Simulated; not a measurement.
The cost of calculations on SiO2

The system is a periodic cell of composition SiO2. A run at the PBE0 level (72 atoms, 1×1×1 shifted k mesh) needed 26 s, on one NVIDIA H100 GPU and 2 threads of an AMD EPYC 7R13 (Zen 3).

Cell: 72 atoms, space group P3_121, edges of 9.902, 9.902 and 10.886 Å, angles of 90°, 90° and 120°, 12.84 Å³ per atom. Single points with forces, populations and analysis of states, computed with an electronic-structure code. Settings: plane waves to 420 eV with PAW; a 1×1×1 shifted k mesh; no spin polarisation; symmetry off. Hardware for each run: one NVIDIA H100 GPU and 2 threads of an AMD EPYC 7R13 (Zen 3).

Method  Gap (eV)  Largest force (eV/Å)  Wall time
LDA     6.46      0.233                 3.5 s
PBE     6.69      0.105                 8.4 s
PBE0    9.33      0.253                 26 s

No ratio to PBE is drawn for PBE0, because of a GPU on a shared host. The gap is 2.64 eV wider with PBE0 than with PBE.

The starting cell is the same as above. Relaxation of the atoms, computed with an electronic-structure code. Further output: populations and analysis of states. Settings: plane waves to 420 eV with PAW; a 1×1×1 shifted k mesh; no spin polarisation; symmetry off. HSE06 took 35 s on one NVIDIA GB300 GPU and 8 threads of an Arm Neoverse V2. Result: gap 8.63 eV.

The PBE0 run was launched with:
    dft run in.yaml --threads 2 --pin off --max-ram 20900MiB --runs-dir r --events-out ev --progress --plain --backend cuda --devices 0, --max-vram 18GiB

Times are wall-clock times, each measured once on a shared host, where other jobs can slow it. Other jobs may have used the GPU too. The times of the program are those of a development build of December 2026. Gaps are read on the k mesh, which can miss the band edges. The 1×1×1 mesh is coarse, and a denser one would cost more. The results hold for the settings shown, and need not be converged.
